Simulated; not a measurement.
# What PBE and r²SCAN cost for Li2Ti3O7

The system is a periodic cell of composition Li2Ti3O7. A run at the r²SCAN level (24 atoms, 4×7×3 k mesh) finished in 3.1 min, on 1 thread of an Arm Neoverse V1. Every run below took under five minutes.

Cell: 24 atoms, space group P2_1/m, edges of 7.530, 3.736 and 9.356 Å, angles of 90°, 97.5° and 90°, 10.88 Å³ per atom. Single points with forces, stress, populations and field gradients, run with an electronic-structure code. Settings: a 4×7×3 k mesh; no spin polarisation. Each one ran with 1 thread of an Arm Neoverse V1.
- PBE (plane waves to 420 eV with PAW): 1.8 min; gap 3.12 eV, pressure 3.2 GPa, largest force 0.138 eV/Å
- r²SCAN (plane waves to 500 eV with PAW): 3.1 min; gap 3.51 eV, pressure −0.9 GPa, largest force 0.302 eV/Å

No ratio is drawn from the two times, since the runs differ in settings.

The r²SCAN run was launched with `dft run input.yaml --threads 1 --pin off --max-ram 2560MiB --backend cpu --events-out ev --progress --plain --runs-dir out`.

Times are wall-clock times, each measured once on a shared host, where other jobs can slow it. The program was a development build of December 2026, and later builds may differ in speed. Gaps are read on the k mesh, which can miss the band edges. The results hold for the settings shown, and need not be converged.
